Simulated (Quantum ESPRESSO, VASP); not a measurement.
# ScCu at 3 levels of theory: results, times and hardware

The system is a crystal of composition ScCu. A relaxation of cell and atoms at the r²SCAN level (2 atoms, 9×9×9 k mesh) finished in 3.3 min in VASP, with 1 MPI rank on an Intel Xeon Platinum 8488C (Sapphire Rapids).

Starting cell: 2 atoms, space group Fm-3m, edges of 3.519 Å, angles of 60°, 15.41 Å³ per atom. Relaxations of cell and atoms, computed with VASP 6.6.1. Settings: plane waves to 600 eV with PAW (Cu, Sc_sv); a 9×9×9 k mesh; no spin polarisation. Hardware for each run: 1 MPI rank on an Intel Xeon Platinum 8488C (Sapphire Rapids).
- revTPSS: 6.5 min; relaxed volume 18.76 Å³/atom, no gap
- r²SCAN: 3.3 min; relaxed volume 19.16 Å³/atom, no gap

No ratio is drawn from the two times, since the runs differ in settings. A busy host probably lengthened the runs of revTPSS and r²SCAN.

The cell is the same as at the start above. Single point with stress, run with Quantum ESPRESSO 7.5. Settings: plane waves to 816 eV with SSSP 1.3 efficiency PBE; a 9×9×9 k mesh; no spin polarisation. Result: no gap, pressure 27.6 GPa.

The r²SCAN run was launched with `mpirun -np 1 vasp_std > vasp.out`.

Each time is the wall time of a single run on a host shared with other jobs, which makes it rough. Results belong to these settings; their convergence is not shown here.
